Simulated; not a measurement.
SnSiH4F at 2 levels of theory: results, times and hardware

SnSiH4F (SMILES [F][Sn-2][SiH2-].[H+].[H+]) has 7 atoms, and is taken here with a charge of −1 and with spin multiplicity 1. A run at the r²SCAN-D4/def2-SVPD level (111 basis functions) finished in 1.1 s, on 2 threads of an Intel Xeon 6975P-C (Granite Rapids). Every run below took under ten seconds.

Neighbour distances: Sn–Si 2.74 Å, Sn–F 2.23 Å, Si–H 1.48 to 1.50 Å. No bond of normal length joins SnSiH2F, H and H, which come within 2.33 Å. Single points, run with an electronic-structure code. Each one ran with 2 threads of an Intel Xeon 6975P-C (Granite Rapids).

Method     Basis                      Energy (hartree)  HOMO–LUMO gap (eV)  Wall time  Notes
r²SCAN-D4  def2-SVPD (111 functions)  −605.84808        1.83                1.1 s      no search from other starts; core potential
HF         STO-3G (45 functions)      −6348.79821       –                   0.26 s

No cost ratio is given, since the runs differ in settings.

The r²SCAN-D4/def2-SVPD run was launched with:
    dft run input.yaml --threads 2 --pin off --max-ram 4350MiB --events-out events.jsonl --progress --plain --runs-dir runs

Each time is the wall time of a single run on a host shared with other jobs, which makes it rough. The times of the program are those of a development build of December 2026. Unless noted, its times include a search for a lower state from other starts. The results hold for the settings shown, and need not be converged.
